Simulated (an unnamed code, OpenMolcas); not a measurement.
# The cost of calculations on VCl2F2

VCl2F2 has 5 atoms, and is taken here as neutral and with spin multiplicity 2. A geometry optimisation at the ωB97X-V/def2-SVP level (95 basis functions) took 6.0 min in the unnamed code, on 1 thread of an Arm Neoverse V1.

Neighbour distances at the start: V–Cl 2.15 Å, V–F 1.71 Å. Geometry optimisation, computed with the unnamed code. Settings: def2-SVP (95 functions); unrestricted. ωB97X-V took 6.0 min on 1 thread of an Arm Neoverse V1. Result: energy −2063.36943 hartree, dipole 0.74 D.

Another geometry was used too. Neighbour distances: V–Cl 2.09 Å, V–F 1.62 Å. Single point, run with OpenMolcas 26.06. Settings: ANO-RCC-MB (46 functions); restricted open-shell; DKH2; HF. Result: energy −2069.03163 hartree, dipole 3.07 D.

The ωB97X-V/def2-SVP run was launched with `dft run input.yaml --threads 1 --pin off --max-ram 2560MiB --backend cpu --events-out ev --progress --plain --runs-dir out`.

Times are wall-clock times, each measured once on a host shared with other jobs, which makes it rough. The unnamed code was a development build of December 2026, and later builds may differ in speed. Unless noted, its times include a search for a lower state from other starts. Results belong to these settings; their convergence is not shown here.
